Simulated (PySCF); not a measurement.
Timings for C3HF6O: PBE, MP2 and more

C3HF6O has 11 atoms, and is taken here with a charge of −1 and with spin multiplicity 1. A run at the MP2/def2-QZVPPD level (684 basis functions) needed 44 s in PySCF, on 2 threads of an Intel Xeon Platinum 8488C (Sapphire Rapids).

Neighbour distances: C–F 1.34 to 1.36 Å, C–O 1.30 Å, C–C 1.56 Å, C–H 1.13 Å. Single points, computed with PySCF 2.14.0. Settings: density fitting. Each run used 2 threads of an Intel Xeon Platinum 8488C (Sapphire Rapids).

Method     Basis                        Energy (hartree)  Correlation energy (hartree)  HOMO–LUMO gap (eV)  Wall time  Notes
PBE-D4     def2-TZVPPD (408 functions)  −788.85301        –                             3.12                51 s
SVWN5      def2-TZVPPD (408 functions)  −784.31818        –                             3.37                38 s
r²SCAN-D4  def2-TZVPPD (408 functions)  −789.28017        –                             3.99                93 s
B3LYP-D4   def2-TZVPPD (408 functions)  −789.62195        –                             4.64                35 s
PBE0-D4    def2-TZVPPD (408 functions)  −788.84348        –                             5.08                33 s
ωB97M-V    def2-TZVPPD (408 functions)  −789.42912        –                             7.94                2.5 min
PBE-QIDH   def2-TZVPPD (408 functions)  −788.73875        –                             –                   36 s       10 frozen orbitals
MP2        def2-TZVPPD (408 functions)  −788.27872        −2.22407                      –                   14 s       10 frozen orbitals
MP2        def2-QZVPPD (684 functions)  −788.49445        −2.40896                      –                   44 s       10 frozen orbitals

At the same numerical settings on the same kind of machine, ωB97M-V/def2-TZVPPD took about 2.9 times as long as PBE-D4/def2-TZVPPD, PBE-QIDH/def2-TZVPPD about 0.70 times and MP2/def2-TZVPPD about 0.26 times. A ratio under one can come from fewer iterations or a quieter host. No ratio to PBE-D4/def2-TZVPPD is drawn for MP2/def2-QZVPPD, since the runs differ in settings. The highest filled level lies above zero in at least one run, where the extra charge is then held only by the finite basis.

The MP2/def2-QZVPPD run was launched with:
    python input.py

Times are wall-clock times, each measured once on a shared host, where other jobs can slow it. The results hold for the settings shown, and need not be converged.
